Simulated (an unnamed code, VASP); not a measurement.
# What PBEsol and HSE06 cost for Ga4N4

The system is an interface cell of composition Ga4N4.

Cell: 8 atoms, edges of 5.094, 3.183 and 5.539 Å, angles of 90°. Single points with forces, populations and analysis of states, run with the unnamed code. Settings: a 3×4×2 k mesh; no spin polarisation. Hardware for each run: one NVIDIA H100 GPU and 2 threads of an AMD EPYC 7R13 (Zen 3).

| Method | Basis | Gap (eV) | Largest force (eV/Å) |
| --- | --- | --- | --- |
| r²SCAN | PAW, 500 eV | 2.42 | 0.008 |
| HSE06 | PAW, 420 eV | 3.29 | 0.016 |

Another structure of this composition: 8 atoms, edges of 5.186, 3.183 and 5.512 Å, angles of 90°. Single points with forces and stress, computed with VASP 6.6.1. Settings: no spin polarisation.

| Method | Basis | k mesh | Gap (eV) | Largest force (eV/Å) | Wall time | Hardware | Notes |
| --- | --- | --- | --- | --- | --- | --- | --- |
| PBEsol | PAW (Ga_d, N), 520 eV | 4×6×4 | 1.89 | 0.000 | 58 s | 1 MPI rank, AMD EPYC (Zen 5) | also fields on a grid |
| r²SCAN | PAW (Ga_d, N), 580 eV | 3×4×2 | 2.34 | 0.016 | 3.6 min | 1 MPI rank, Intel Xeon |  |
| HSE06 | PAW (Ga_d, N), 520 eV | 3×4×2 | 3.23 | 0.023 | 77 min | 1 MPI rank, AMD EPYC (Zen 5) |  |

No ratio to PBEsol is drawn for r²SCAN or HSE06, since the runs differ in hardware or settings. The times of r²SCAN and HSE06 include a first step with PBE, which took 67 s and 32 s.

The HSE06 (unnamed code) run was launched with `dft run in.yaml --threads 2 --pin off --max-ram 20900MiB --runs-dir r --events-out ev --progress --plain --backend cuda --devices 0, --max-vram 18GiB`.

Each time is the wall time of a single run on a shared host, where other jobs can slow it. Gaps lie between the cell's highest filled and lowest empty level on the k mesh. The results hold for the settings shown, and need not be converged.
